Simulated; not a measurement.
# The cost of calculations on Cd6Si6P11F

The system is a supercell of composition Cd6Si6P11F. A run at the HSE06 level (24 atoms, 1×1×1 shifted k mesh) finished in 6.9 s, on one NVIDIA H100 GPU and 4 threads of an AMD EPYC 7R13 (Zen 3). Every run below took under ten seconds.

Cell: 24 atoms, edges of 6.595, 6.595 and 19.786 Å, angles of 129.3°, 129.3° and 74.5°, 20.91 Å³ per atom. Single point with forces, populations and analysis of states, run with an electronic-structure code. Settings: plane waves to 420 eV with PAW; a 1×1×1 shifted k mesh; no spin polarisation; symmetry off. HSE06 took 6.9 s on one NVIDIA H100 GPU and 4 threads of an AMD EPYC 7R13 (Zen 3). Result: gap 2.44 eV, largest force 0.435 eV/Å.

At one k point in this cell, the results of HSE06 may be off.

Starting cell: 24 atoms, edges of 6.595, 6.595 and 19.786 Å, angles of 129.3°, 129.3° and 74.5°, 20.91 Å³ per atom. Its atoms' positions may differ from those above. Relaxation of the atoms, computed with an electronic-structure code. Further output: populations. Settings: plane waves to 420 eV with PAW; a 1×1×1 shifted k mesh; no spin polarisation; symmetry off. PBEsol took 9.3 s on one NVIDIA H100 GPU and 4 threads of an AMD EPYC 7R13 (Zen 3). Result: gap 1.60 eV.

The HSE06 run was launched with `dft run in.yaml --threads 4 --pin off --max-ram 42750MiB --runs-dir r --events-out ev --progress --plain --backend cuda --devices 0, --max-vram 37GiB`.

Each time is the wall time of a single run on a host shared with other jobs, which makes it rough. Other jobs may have used the GPU too. The times of the program are those of a development build of December 2026. Gaps lie between the cell's highest filled and lowest empty level on the k mesh. The 1×1×1 mesh is coarse, and a denser one would cost more. Results belong to these settings; their convergence is not shown here.
